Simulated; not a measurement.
AlSiH3F2: results and run times by method

AlSiH3F2 (SMILES F[SiH](F)[AlH2]) has 7 atoms, and is taken here as neutral and with spin multiplicity 1. A run at the CCSD(T)/def2-TZVPP level (188 basis functions) finished in 88 s, on 2 threads of an Intel Xeon at 2.5 GHz.

Neighbour distances: Al–Si 2.48 Å, Si–F 1.60 Å, Si–H 1.49 Å, Al–H 1.59 Å. Single points, computed with an electronic-structure code. Hardware for each run: 2 threads of an Intel Xeon at 2.5 GHz.

Method     Basis                       Energy (hartree)  Correlation energy (hartree)  HOMO–LUMO gap (eV)  Dipole (D)  Wall time  Notes
BLYP-D4    def2-TZVPP (188 functions)  −733.61786        –                             3.38                –           6.0 s
revPBE-D4  def2-TZVPP (188 functions)  −733.44673        –                             3.42                –           6.0 s
B97M-V     def2-TZVPP (188 functions)  −733.42208        –                             3.70                –           15 s
r²SCAN-D4  def2-TZVPP (188 functions)  −733.48648        –                             3.88                1.72        10 s       also forces
BHLYP-D4   def2-TZVPP (188 functions)  −733.56471        –                             7.23                –           9.0 s
HSE06-D4   def2-TZVPP (188 functions)  −733.17443        –                             4.55                –           11 s
PBE0-D4    def2-TZVPP (188 functions)  −733.19559        –                             5.31                –           7.5 s
B2PLYP     def2-TZVPP (188 functions)  −733.28329        –                             –                   –           16 s       12 frozen orbitals
MP2        def2-QZVPP (344 functions)  −732.48441        −0.75782                      –                   –           46 s       12 frozen orbitals
RPA@PBE    def2-TZVPP (188 functions)  −732.77031        −1.12893                      –                   –           10 s       12 frozen orbitals
CCSD(T)    def2-TZVPP (188 functions)  −732.44316        −0.74303                      –                   –           88 s       12 frozen orbitals

With matching settings and hardware, B2PLYP/def2-TZVPP took about 2.7 times as long as BLYP-D4/def2-TZVPP, RPA@PBE/def2-TZVPP about 1.7 times and CCSD(T)/def2-TZVPP about 15 times. No ratio to BLYP-D4/def2-TZVPP is drawn for r²SCAN-D4/def2-TZVPP or MP2/def2-QZVPP, since the runs differ in settings.

The CCSD(T)/def2-TZVPP run was launched with:
    dft run in.yaml --threads 2 --pin off --events-out ev --progress --plain --max-ram 4352MiB

Times are wall-clock times, each measured once on a host shared with other jobs, which makes it rough. The times of the program are those of a development build of December 2026. Unless noted, its times include a search for a lower state from other starts. The results hold for the settings shown, and need not be converged.
